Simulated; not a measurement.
# C2HGeLi at 2 levels of theory: results, times and hardware

C2HGeLi (SMILES [Li][C]1=[Ge]=[CH]1) has 5 atoms, and is taken here as neutral and with spin multiplicity 1. A run at the r²SCAN-D4/def2-SVP level (74 basis functions) finished in 2.1 s, on 1 thread of an Arm Neoverse V1.

Neighbour distances: Ge–C 1.90 to 1.98 Å, C–C 1.36 Å, Li–C 1.87 Å, C–H 1.09 Å. Single points, computed with an electronic-structure code. Hardware for each run: 1 thread of an Arm Neoverse V1.

| Method | Basis | Energy (hartree) | Wall time | Notes |
| --- | --- | --- | --- | --- |
| r²SCAN-D4 | def2-SVP (74 functions) | −2160.86210 | 2.1 s | no search from other starts |
| HF | STO-3G (34 functions) | −2134.34076 | 0.22 s |  |

No cost ratio is given, since the runs differ in settings.

The r²SCAN-D4/def2-SVP run was launched with `dft run input.yaml --threads 1 --pin off --max-ram 2610MiB --events-out events.jsonl --progress --plain --runs-dir runs`.

Each time is the wall time of a single run on a shared host, where other jobs can slow it. The program was a development build of December 2026, and later builds may differ in speed. Unless noted, its times include a search for a lower state from other starts. Results belong to these settings; their convergence is not shown here.
